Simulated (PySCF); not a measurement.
# How long does PBE0 take for C7H10O?

C7H10O (SMILES C=C1CCC1=CCO) has 18 atoms, and is taken here as neutral and with spin multiplicity 1. An NMR calculation at the PBE0/pcSseg-1 level (186 basis functions) finished in 20 s in PySCF, on 1 thread of an Intel Xeon 6975P-C (Granite Rapids). Every run below took under a minute.

Neighbour distances: C–O 1.41 Å, C–C 1.32 to 1.54 Å, O–H 0.96 Å, C–H 1.08 to 1.10 Å. NMR calculations with field gradients, run with PySCF 2.14.0 (with in-house routines). Settings: pcSseg-1 (186 functions); density fitting. Hardware for each run: 1 thread of an Intel Xeon 6975P-C (Granite Rapids).
- OLYP (also a triplet excitation): 33 s; mean C shielding 89.9 ppm, mean H shielding 27.98 ppm, HOMO–LUMO gap 3.50 eV
- PBE0: 20 s; mean C shielding 90.7 ppm, mean H shielding 27.95 ppm, HOMO–LUMO gap 5.40 eV

No ratio is drawn from the two times, since the runs differ in settings.

Times are wall-clock times, each measured once on a shared host, where other jobs can slow it. The results hold for the settings shown, and need not be converged.
